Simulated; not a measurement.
# Ga64O95 at 3 levels of theory: results, times and hardware

The system is a supercell of composition Ga64O95 with a charge of −1 per cell. A run at the HSE06 level (159 atoms, 1×1×1 k mesh) needed 1.9 min, on one NVIDIA H100 GPU and 4 threads of an AMD EPYC 7R13 (Zen 3), building on an earlier run.

Cell: 159 atoms, edges of 12.456, 12.333 and 11.754 Å, angles of 90°, 103.7° and 90°, 11.03 Å³ per atom. Single points with forces, computed with an electronic-structure code. Settings: spin-polarised; total moment held. Each one ran with one NVIDIA H100 GPU and 4 threads of an AMD EPYC 7R13 (Zen 3).

| Method | Basis | k mesh | Gap (eV) | Largest force (eV/Å) | Net moment (μB) | Wall time | Notes |
| --- | --- | --- | --- | --- | --- | --- | --- |
| PBE | PAW (an earlier set), 420 eV | 2×2×2 shifted | none | 0.336 | 1.00 | 77 s | started from an earlier run; also populations, field gradients and analysis of states |
| r²SCAN | PAW (an earlier set), 500 eV | 1×1×1 | 0.05 | 0.271 | 1.00 | 11 s |  |
| HSE06 | PAW (an earlier set), 420 eV | 1×1×1 | 0.18 | 0.334 | 1.00 | 1.9 min | started from an earlier run; also populations, field gradients and analysis of states |

No ratio to PBE is drawn for r²SCAN or HSE06, since the runs differ in settings. At one k point in this cell, the results of HSE06 may be off.

Each time is the wall time of a single run on a host shared with other jobs, which makes it rough. Other jobs may have used the GPU too. The program was a development build of December 2026, and later builds may differ in speed. With spin, its times can include a search for a lower state. Gaps lie between the cell's highest filled and lowest empty level on the k mesh. Results belong to these settings; their convergence is not shown here.
